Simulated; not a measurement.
# The cost of calculations on CuZnNO

CuZnNO (SMILES [N-]=[O+][Zn][Cu]) has 4 atoms, and is taken here as neutral and with spin multiplicity 1. A run at the r²SCAN-D4/def2-SVP level (90 basis functions) finished in 2.1 s, on 2 threads of an Arm Neoverse V2. Every run below took under ten seconds.

Neighbour distances: Cu–Zn 2.19 Å, Zn–O 1.92 Å, N–O 1.24 Å. Single points, run with an electronic-structure code. Each one ran with 2 threads of an Arm Neoverse V2.
- r²SCAN-D4 (def2-SVP, 90 functions; no search from other starts): 2.1 s; energy −3549.05283 hartree
- HF (STO-3G, 46 functions): 3.3 s; energy −3505.02633 hartree

No ratio is drawn from the two times, since the runs differ in settings.

The r²SCAN-D4/def2-SVP run was launched with `dft run input.yaml --threads 2 --pin off --max-ram 4350MiB --events-out events.jsonl --progress --plain --runs-dir runs`.

Times are wall-clock times, each measured once on a host shared with other jobs, which makes it rough. The program was a development build of December 2026, and later builds may differ in speed. Unless noted, its times include a search for a lower state from other starts. Results belong to these settings; their convergence is not shown here.
